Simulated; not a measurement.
# The cost of calculations on C2H2FMg

C2H2FMg (SMILES C=[C-][Mg][F]) has 6 atoms, and is taken here with a charge of −1 and with spin multiplicity 1. A run at the r²SCAN-D4/def2-SVPD level (100 basis functions) needed 5.8 s, on 1 thread of an AMD EPYC (Zen 3). Every run below took under ten seconds.

Neighbour distances: Mg–F 1.81 Å, Mg–C 2.08 Å, C–C 1.32 Å, C–H 1.11 Å. Single points, computed with an electronic-structure code. Hardware for each run: 1 thread of an AMD EPYC (Zen 3).
- r²SCAN-D4 (def2-SVPD, 100 functions; no search from other starts): 5.8 s; energy −376.99997 hartree
- HF (STO-3G, 26 functions): 0.89 s; energy −370.78293 hartree

No ratio is drawn from the two times, since the runs differ in settings.

The r²SCAN-D4/def2-SVPD run was launched with `dft run input.yaml --threads 1 --pin off --max-ram 2610MiB --events-out events.jsonl --progress --plain --runs-dir runs`.

Each time is the wall time of a single run on a shared host, where other jobs can slow it. The program was a development build of December 2026, and later builds may differ in speed. Unless noted, its times include a search for a lower state from other starts. Results belong to these settings; their convergence is not shown here.
